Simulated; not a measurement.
# The cost of calculations on BSi2H

BSi2H has 4 atoms, and is taken here as neutral and with spin multiplicity 1. A run at the CCSDT(Q)/cc-pVDZ level (55 basis functions) needed 20 s, on 1 thread of an Arm Neoverse V1. Every run below took under a minute.

Neighbour distances: Si–Si 2.17 Å, B–Si 1.94 to 1.95 Å, Si–H 1.49 Å. Single points, computed with an electronic-structure code. Settings: cc-pVDZ (55 functions). Each one ran with 1 thread of an Arm Neoverse V1.

| Method | Energy (hartree) | Correlation energy (hartree) | Wall time | Notes |
| --- | --- | --- | --- | --- |
| PBE | −603.92806 | – | 13 s | unrestricted |
| r²SCAN | −604.19197 | – | 25 s | unrestricted |
| HF | −602.95053 | – | 3.0 s | unrestricted |
| B3LYP | −604.29203 | – | 12 s | unrestricted |
| PBE0 | −603.98073 | – | 12 s | unrestricted |
| ωB97M-V | −604.19980 | – | 47 s | unrestricted |
| B2PLYP | −603.97109 | – | 13 s | 11 frozen orbitals; unrestricted |
| MP2 | −603.18382 | −0.25688 | 0.78 s | 11 frozen orbitals |
| RPA@PBE | −603.36654 | −0.44651 | 16 s | 11 frozen orbitals; unrestricted |
| CCSD(T) | −603.23731 | −0.28678 | 28 s | 11 frozen orbitals; unrestricted |
| CCSDT(Q) | −603.23976 | −0.31282 | 20 s | 11 frozen orbitals |

No ratio to PBE is drawn for the higher levels, because of different settings or searches for a lower state. ⟨S²⟩ of the unrestricted determinant reaches 0.99, against 0.00 for a pure spin state. The T1 diagnostic reaches 0.051, so coupled cluster is less dependable here than usual.

The CCSDT(Q) run was launched with `dft run in.yaml --threads 1 --pin off --events-out ev --progress --plain --max-ram 2393MiB`.

Times are wall-clock times, each measured once on a shared host, where other jobs can slow it. The program was a development build of December 2026, and later builds may differ in speed. Unless noted, its times include a search for a lower state from other starts. The results hold for the settings shown, and need not be converged.
